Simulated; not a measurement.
# The cost of calculations on BeH2

The system is a crystal of composition BeH2. A run at the HSE06 level (3 atoms, 8×8×4 k mesh) finished in 2.6 min, on 1 thread of an Intel Xeon Platinum 8259CL (Cascade Lake). Every run below took under five minutes.

Cell: 3 atoms, space group P-4m2, edges of 2.413, 2.413 and 4.961 Å, angles of 90°, 9.63 Å³ per atom. Single points with forces, stress, bands on a path, DOS, populations and fields on a grid, run with an electronic-structure code. Settings: plane waves to 420 eV with PAW; no spin polarisation. Hardware for each run: 1 thread of an Intel Xeon Platinum 8259CL (Cascade Lake).
- PBE (10×10×6 mesh; also Bader charges): 62 s; gap 4.42 eV, pressure 0.0 GPa, largest force 0.000 eV/Å
- HSE06 (8×8×4 mesh): 2.6 min; gap 5.67 eV, pressure −0.6 GPa, largest force 0.051 eV/Å

No ratio is drawn from the two times, since the runs differ in settings.

The HSE06 run was launched with `dft run input.yaml --threads 1 --pin off --max-ram 2560MiB --backend cpu --events-out ev --progress --plain --runs-dir out`.

Times are wall-clock times, each measured once on a shared host, where other jobs can slow it. The program was a development build of December 2026, and later builds may differ in speed. Gaps are read on the k mesh, which can miss the band edges. Results belong to these settings; their convergence is not shown here.
